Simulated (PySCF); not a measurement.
# C6H13As at 2 levels of theory: results, times and hardware

C6H13As (SMILES [AsH2]CC1CCCC1) has 20 atoms, and is taken here as neutral and with spin multiplicity 1. An NMR calculation at the PBE0/pcSseg-1 level (208 basis functions) finished in 39 s in PySCF, on 1 thread of an Arm Neoverse V1. Every run below took under a minute.

Neighbour distances: C–As 1.99 Å, C–C 1.53 to 1.55 Å, As–H 1.53 Å, C–H 1.10 Å. NMR calculations, computed with PySCF 2.14.0 (with in-house routines). Settings: pcSseg-1 (208 functions); density fitting. Each one ran with 1 thread of an Arm Neoverse V1.
- PBE0 (continuum solvent, chloroform; also field gradients): 39 s; mean C shielding 153.0 ppm, mean H shielding 29.45 ppm, HOMO–LUMO gap 7.74 eV
- WP04: 36 s; mean C shielding 138.6 ppm, mean H shielding 29.91 ppm, HOMO–LUMO gap 7.07 eV

No cost ratio is given, since the runs differ in settings.

Times are wall-clock times, each measured once on a host shared with other jobs, which makes it rough. The results hold for the settings shown, and need not be converged.
